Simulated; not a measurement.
How long does PBE0 take for C9H21ClGeO3?

C9H21ClGeO3 has 35 atoms, and is taken here with a charge of −1 and with spin multiplicity 2. A run at the PBE0-D4/def2-TZVP level (583 basis functions) needed 9.0 s, on one NVIDIA H100 GPU and 2 threads of an AMD EPYC 7R13 (Zen 3). Every run below took under five minutes.

Neighbour distances include: Ge–Cl 2.15 Å, Ge–O 1.75 to 1.76 Å, C–O 1.44 to 1.45 Å, C–C 1.52 Å. Single points, computed with an electronic-structure code. Settings: def2-TZVP (583 functions); unrestricted; no search from other starts; density fitting. Each one ran with one NVIDIA H100 GPU and 2 threads of an AMD EPYC 7R13 (Zen 3).

Method   Energy (hartree)  Wall time  Notes
PBE-D4   −3117.60493       7.0 s      started from an earlier run
PBE0-D4  −3117.74226       9.0 s
ωB97M-V  −3118.39639       15 s       started from an earlier run

No ratio to PBE-D4 is drawn for PBE0-D4 or ωB97M-V, because of different settings or a start from an earlier run. The highest filled level lies above zero in at least one run, where the extra charge is then held only by the finite basis.

The starting geometry is the same as above. Geometry optimisation, computed with an electronic-structure code. Settings: def2-SVP (323 functions); unrestricted; no search from other starts. r²SCAN-D4 took 1.8 min on one NVIDIA H100 GPU and 2 threads of an AMD EPYC 7R13 (Zen 3). Result: energy −3117.43254 hartree.

The highest filled level lies above zero in at least one run, where the extra charge is then held only by the finite basis.

The PBE0-D4/def2-TZVP run was launched with:
    dft run in.yaml --threads 2 --pin off --events-out ev --progress --plain --max-ram 32768MiB --backend cuda --devices 0, --max-vram 18GiB

Each time is the wall time of a single run on a host shared with other jobs, which makes it rough. Other jobs may have used the GPU too. The times of the program are those of a development build of December 2026. The results hold for the settings shown, and need not be converged.
